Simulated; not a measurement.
# Timings for CH7BNP: ωB97X-V and ωB97M-V

CH7BNP (SMILES NCBP) has 11 atoms, and is taken here as neutral and with spin multiplicity 3, which need not be its ground state. A run at the ωB97M-V/cc-pVDZ level (95 basis functions) finished in 36 s, on 2 threads of an Arm Neoverse N1. Every run below took under five minutes.

Neighbour distances include: B–P 1.88 Å, C–N 1.45 Å, B–C 1.56 Å, P–H 1.41 Å. Single point with forces, computed with an electronic-structure code. Settings: cc-pVDZ (95 functions); unrestricted. ωB97M-V took 36 s on 2 threads of an Arm Neoverse N1. Result: energy −462.99915 hartree, dipole 2.64 D.

Another geometry was used too. Neighbour distances include: B–P 1.97 Å, C–N 1.53 Å, B–C 1.64 Å, P–H 1.48 Å. The geometry need not be a minimum. Single point, run with an electronic-structure code. Settings: x2c-TZVPPall (233 functions); restricted open-shell. ωB97X-V took 4.1 min on 2 threads of an Arm Neoverse N1. Result: energy −463.93084 hartree.

The ωB97M-V/cc-pVDZ run was launched with `dft run in.yaml --threads 2 --pin off --events-out ev --progress --plain --max-ram 4352MiB`.

Each time is the wall time of a single run on a host shared with other jobs, which makes it rough. The program was a development build of December 2026, and later builds may differ in speed. Unless noted, its times include a search for a lower state from other starts. The results hold for the settings shown, and need not be converged.
